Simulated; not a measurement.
# The cost of calculations on C5H7ClF2

C5H7ClF2 (SMILES FC1CCC(F)(Cl)C1) has 15 atoms, and is taken here as neutral and with spin multiplicity 1. A run at the CCSD(T)/def2-SVP level (151 basis functions) took 51 s, on 4 threads of an Arm Neoverse V1.

Neighbour distances: C–Cl 1.83 Å, C–F 1.36 to 1.39 Å, C–C 1.53 to 1.54 Å, C–H 1.10 Å. Single points, computed with an electronic-structure code. Hardware for each run: 4 threads of an Arm Neoverse V1.
- MP2 (def2-TZVPP, 357 functions; 12 frozen orbitals): 12 s; energy −853.48717 hartree, correlation energy −1.52278 hartree
- CCSD(T) (def2-SVP, 151 functions; 12 frozen orbitals): 51 s; energy −852.63071 hartree, correlation energy −1.28777 hartree

No ratio is drawn from the two times, since the runs differ in settings.

Another geometry was used too. Neighbour distances: C–Cl 1.80 Å, C–F 1.36 to 1.38 Å, C–C 1.52 to 1.53 Å, C–H 1.09 Å. Single point, run with an electronic-structure code. Settings: def2-SVP (151 functions); no search from other starts. r²SCAN-D4 took 2.4 s on 4 threads of an Arm Neoverse V1. Result: energy −853.96696 hartree.

The CCSD(T)/def2-SVP run was launched with `dft run input.yaml --threads 4 --pin off --max-ram 7830MiB --events-out events.jsonl --progress --plain --runs-dir runs`.

Each time is the wall time of a single run on a host shared with other jobs, which makes it rough. The times of the program are those of a development build of December 2026. Unless noted, its times include a search for a lower state from other starts. Results belong to these settings; their convergence is not shown here.
